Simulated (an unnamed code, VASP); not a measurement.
# K2TiSi3O9: results and run times by method

The system is a periodic cell of composition K2TiSi3O9. A run at the r²SCAN level (30 atoms, 4×4×2 k mesh) finished in 74 s in the unnamed code, on 1 thread of an Arm Neoverse V2.

Cell: 30 atoms, space group P6_3/m, edges of 6.870, 6.870 and 10.079 Å, angles of 90°, 90° and 120°, 13.73 Å³ per atom. Single points with forces, stress, populations and field gradients, computed with the unnamed code. Settings: a 4×4×2 k mesh; no spin polarisation. Each one ran with 1 thread of an Arm Neoverse V2.
- PBE (plane waves to 420 eV with PAW): 35 s; gap 3.26 eV, pressure −0.3 GPa, largest force 0.026 eV/Å
- r²SCAN (plane waves to 500 eV with PAW): 74 s; gap 3.67 eV, pressure −4.9 GPa, largest force 0.359 eV/Å

No ratio is drawn from the two times, since the runs differ in settings.

The cell is the same as above. Single point with forces, stress and field gradients, computed with VASP 6.6.1. Settings: plane waves to 520 eV with PAW (K_sv, O, Si, Ti_sv); a 4×4×2 k mesh; no spin polarisation. r²SCAN result: gap 3.70 eV, pressure −4.5 GPa, largest force 0.358 eV/Å.

The r²SCAN (unnamed code) run was launched with `dft run input.yaml --threads 1 --pin off --max-ram 2560MiB --backend cpu --events-out ev --progress --plain --runs-dir out`.

Each time is the wall time of a single run on a shared host, where other jobs can slow it. The unnamed code was a development build of December 2026, and later builds may differ in speed. Gaps are read on the k mesh, which can miss the band edges. The results hold for the settings shown, and need not be converged.
